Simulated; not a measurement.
# CH3BF2Ga: results and run times by method

CH3BF2Ga (SMILES FB(F)[CH2][GaH+]) has 8 atoms, and is taken here with a charge of +1 and with spin multiplicity 1. A run at the CCSD(T)/def2-SVP level (103 basis functions) finished in 10 s, on 2 threads of an Arm Neoverse V2.

Neighbour distances include: Ga–C 1.93 Å, B–F 1.30 to 1.34 Å, B–C 1.59 Å, Ga–H 1.54 Å. Single points, computed with an electronic-structure code. Each one ran with 2 threads of an Arm Neoverse V2.

| Method | Basis | Energy (hartree) | Correlation energy (hartree) | HOMO–LUMO gap (eV) | Wall time | Notes |
| --- | --- | --- | --- | --- | --- | --- |
| PBE0 | def2-TZVPD (235 functions) | −2188.73001 | – | 7.49 | 9.3 s | also forces |
| MP2 | def2-TZVPP (214 functions) | −2187.37030 | −0.95623 | – | 4.2 s | 13 frozen orbitals |
| CCSD(T) | def2-SVP (103 functions) | −2186.65437 | −0.81165 | – | 10 s | 13 frozen orbitals |

No ratio to PBE0/def2-TZVPD is drawn for MP2/def2-TZVPP or CCSD(T)/def2-SVP, since the runs differ in settings.

Another geometry was used too. Neighbour distances include: Ga–C 2.08 Å, B–F 1.28 to 1.37 Å, B–C 1.58 Å, Ga–H 1.58 Å. Single point, computed with an electronic-structure code. Settings: def2-SVP (103 functions); no search from other starts. r²SCAN-D4 took 2.0 s on 2 threads of an Arm Neoverse V2. Result: energy −2188.55408 hartree, HOMO–LUMO gap 5.62 eV.

The CCSD(T)/def2-SVP run was launched with `dft run input.yaml --threads 2 --pin off --max-ram 4350MiB --events-out events.jsonl --progress --plain --runs-dir runs`.

Each time is the wall time of a single run on a host shared with other jobs, which makes it rough. The times of the program are those of a development build of December 2026. Unless noted, its times include a search for a lower state from other starts. The results hold for the settings shown, and need not be converged.
